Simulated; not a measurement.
# The cost of calculations on C2H6GaN

C2H6GaN has 10 atoms, and is taken here with a charge of +1 and with spin multiplicity 2. A run at the CCSD(T)/def2-SVP level (104 basis functions) needed 3.4 min, on 1 thread of an Arm Neoverse V2. Every run below took under five minutes.

Neighbour distances include: Ga–N 2.14 Å, C–N 1.14 Å, C–C 1.44 Å, Ga–H 1.58 Å. Single points, run with an electronic-structure code. Settings: def2-SVP (104 functions); unrestricted. Each run used 1 thread of an Arm Neoverse V2.

| Method | Energy (hartree) | Correlation energy (hartree) | Wall time | Notes |
| --- | --- | --- | --- | --- |
| PBE | −2058.23509 | – | 32 s |  |
| SVWN5 | −2054.47844 | – | 15 s |  |
| r²SCAN | −2058.61234 | – | 74 s |  |
| HF | −2056.22647 | – | 19 s |  |
| B3LYP | −2058.75492 | – | 57 s |  |
| CAM-B3LYP | −2058.73876 | – | 2.7 min |  |
| PBE0 | −2058.28147 | – | 67 s |  |
| MP2 | −2056.85848 | −0.63201 | 25 s | 12 frozen orbitals |
| CCSD(T) | −2056.91060 | −0.68413 | 3.4 min | 12 frozen orbitals |

No ratio to PBE is drawn for the higher levels, because of different settings or searches for a lower state. MP2 gives 92 % of the correlation energy of CCSD(T).

The CCSD(T) run was launched with `dft run in.yaml --threads 1 --pin off --max-ram 2610MiB --events-out events.jsonl --progress --plain --runs-dir runs`.

Each time is the wall time of a single run on a shared host, where other jobs can slow it. The times of the program are those of a development build of December 2026. Unless noted, its times include a search for a lower state from other starts. Results belong to these settings; their convergence is not shown here.
